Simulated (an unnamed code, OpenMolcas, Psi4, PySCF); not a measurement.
# What PBE and CCSD(T) cost for SiH2F2

SiH2F2 has 5 atoms, and is taken here with a charge of +1 and with spin multiplicity 2. A run at the CCSD(T)/cc-pVTZ level (122 basis functions) needed 25 s in the unnamed code, on 1 thread of an Arm Neoverse V1.

Neighbour distances: Si–F 1.59 Å, Si–H 1.47 Å. Single points, computed with the unnamed code. Settings: unrestricted.

| Method | Basis | Energy (hartree) | Correlation energy (hartree) | Wall time | Hardware | Notes |
| --- | --- | --- | --- | --- | --- | --- |
| BLYP | aug-cc-pVDZ (91 functions) | −490.04076 | – | 13 s | 1 thread, Intel Xeon 6975P-C (Granite Rapids) |  |
| PBE | aug-cc-pVDZ (91 functions) | −489.71516 | – | 11 s | 1 thread, Intel Xeon 6975P-C (Granite Rapids) |  |
| r²SCAN | aug-cc-pVDZ (91 functions) | −489.94502 | – | 29 s | 1 thread, Intel Xeon 6975P-C (Granite Rapids) |  |
| HF | aug-cc-pVDZ (91 functions) | −488.65192 | – | 2.9 s | 1 thread, Intel Xeon 6975P-C (Granite Rapids) |  |
| B3LYP | aug-cc-pVDZ (91 functions) | −490.06682 | – | 5.7 s | 1 thread, Intel Xeon 6975P-C (Granite Rapids) |  |
| PBE0 | aug-cc-pVDZ (91 functions) | −489.73103 | – | 5.7 s | 1 thread, Intel Xeon 6975P-C (Granite Rapids) |  |
| ωB97M-V | aug-cc-pVDZ (91 functions) | −489.97044 | – | 29 s | 1 thread, Intel Xeon 6975P-C (Granite Rapids) |  |
| B2PLYP | aug-cc-pVDZ (91 functions) | −489.78827 | – | 7.2 s | 1 thread, Intel Xeon 6975P-C (Granite Rapids) | 7 frozen orbitals |
| MP2 | aug-cc-pVDZ (91 functions) | −489.15350 | −0.50157 | 2.9 s | 1 thread, Intel Xeon 6975P-C (Granite Rapids) | 7 frozen orbitals |
| RPA@PBE | aug-cc-pVDZ (91 functions) | −489.40255 | −0.80483 | 15 s | 1 thread, Intel Xeon 6975P-C (Granite Rapids) | 7 frozen orbitals |
| CCSD(T) | aug-cc-pVDZ (91 functions) | −489.18427 | −0.53234 | 18 s | 1 thread, Intel Xeon 6975P-C (Granite Rapids) | 7 frozen orbitals |
| CCSD(T) | cc-pVTZ (122 functions) | −489.37914 | −0.64439 | 25 s | 1 thread, Arm Neoverse V1 | 7 frozen orbitals |

No ratio to PBE/aug-cc-pVDZ is drawn for the higher levels, because of different hardware or settings or searches for a lower state. MP2/aug-cc-pVDZ gives 94 % of the correlation energy of CCSD(T)/aug-cc-pVDZ.

Another geometry was used too. Neighbour distances: Si–F 1.59 Å, Si–H 1.44 Å. Single points, run with PySCF 2.14.0. Settings: STO-6G (21 functions); unrestricted.

| Method | Energy (hartree) | Correlation energy (hartree) | Hardware | Notes |
| --- | --- | --- | --- | --- |
| PBE | −487.64293 | – | 1 thread, Intel Xeon Platinum 8488C (Sapphire Rapids) |  |
| r²SCAN | −487.93118 | – | 1 thread, Intel Xeon Platinum 8488C (Sapphire Rapids) |  |
| PBE0 | −487.69001 | – | 1 thread, Intel Xeon Platinum 8488C (Sapphire Rapids) |  |
| B2PLYP | −487.60612 | – | 1 thread, Arm Neoverse V2 | 7 frozen orbitals |
| MP2 | −486.74725 | −0.10675 | 1 thread, Intel Xeon Platinum 8488C (Sapphire Rapids) | 7 frozen orbitals |
| CISD | −486.76920 | −0.12870 | 1 thread, Intel Xeon Platinum 8488C (Sapphire Rapids) | 7 frozen orbitals |
| CCSD(T) | −486.78380 | −0.14331 | 1 thread, Intel Xeon Platinum 8488C (Sapphire Rapids) | 7 frozen orbitals |
| CCSDT | −486.78639 | −0.14590 | 1 thread, Intel Xeon Platinum 8488C (Sapphire Rapids) | 7 frozen orbitals |

CCSDT lies 2.59 millihartree below CCSD(T).

Neighbour distances: Si–F 1.59 Å, Si–H 1.47 Å. Single points, run with Psi4 1.11. Settings: aug-cc-pVDZ (91 functions); unrestricted.

| Method | Energy (hartree) | Correlation energy (hartree) | Hardware | Notes |
| --- | --- | --- | --- | --- |
| PBE | −489.71516 | – | 1 thread, Intel Xeon Platinum 8259CL (Cascade Lake) | also forces |
| r²SCAN | −489.94500 | – | 1 thread, Intel Xeon Platinum 8259CL (Cascade Lake) | also forces |
| HF | −488.65192 | – | 1 thread, Intel Xeon 6975P-C (Granite Rapids) | also forces |
| PBE0 | −489.73103 | – | 1 thread, Intel Xeon Platinum 8259CL (Cascade Lake) | also forces |
| B2PLYP | −489.78830 | – | 1 thread, AMD EPYC 9R45 (Zen 5) | 7 frozen orbitals; density fitting for correlation |
| MP2 | −489.15350 | −0.50157 | 1 thread, Intel Xeon 6975P-C (Granite Rapids) | 7 frozen orbitals |
| MP3 | −489.15445 | −0.50253 | 1 thread, Intel Xeon Platinum 8259CL (Cascade Lake) | 7 frozen orbitals |
| CCSD | −489.16989 | −0.51797 | 1 thread, Intel Xeon 6975P-C (Granite Rapids) | 7 frozen orbitals |

MP2 gives 97 % of the correlation energy of CCSD.

The geometry is the same as just above. Single points, run with OpenMolcas 26.06. Settings: aug-cc-pVDZ (91 functions); unrestricted. Hardware for each run: 1 thread of an Arm Neoverse V2.

| Method | Energy (hartree) |
| --- | --- |
| PBE | −489.71516 |
| r²SCAN | −489.94502 |
| HF | −488.65192 |
| PBE0 | −489.73103 |

The CCSD(T)/cc-pVTZ run was launched with `dft run run.yaml --threads 1 --pin off --max-ram 3480MiB --events-out events.jsonl --progress --plain --runs-dir runs`.

Times are wall-clock times, each measured once on a shared host, where other jobs can slow it. The times of the unnamed code are those of a development build of December 2026. Unless noted, its times include a search for a lower state from other starts. The results hold for the settings shown, and need not be converged.
